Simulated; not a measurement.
# The cost of calculations on MgB2NH2Cl

MgB2NH2Cl (SMILES B=N[B]([MgH])Cl) has 7 atoms, and is taken here as neutral and with spin multiplicity 1. A run at the r²SCAN-D4/def2-SVP level (88 basis functions) finished in 11 s, on 1 thread of an AMD EPYC (Zen 3). Every run below took under a minute.

Neighbour distances include: B–Cl 1.74 Å, Mg–B 2.08 Å, B–N 1.26 to 1.40 Å, Mg–H 1.71 Å. Single points, run with an electronic-structure code. Each one ran with 1 thread of an AMD EPYC (Zen 3).
- r²SCAN-D4 (def2-SVP, 88 functions; no search from other starts): 11 s; energy −765.54629 hartree
- HF (STO-3G, 35 functions): 1.4 s; energy −755.38096 hartree

No ratio is drawn from the two times, since the runs differ in settings. A busy host probably lengthened the run of r²SCAN-D4/def2-SVP.

The r²SCAN-D4/def2-SVP run was launched with `dft run input.yaml --threads 1 --pin off --max-ram 2610MiB --events-out events.jsonl --progress --plain --runs-dir runs`.

Times are wall-clock times, each measured once on a host shared with other jobs, which makes it rough. The times of the program are those of a development build of December 2026. Unless noted, its times include a search for a lower state from other starts. Results belong to these settings; their convergence is not shown here.
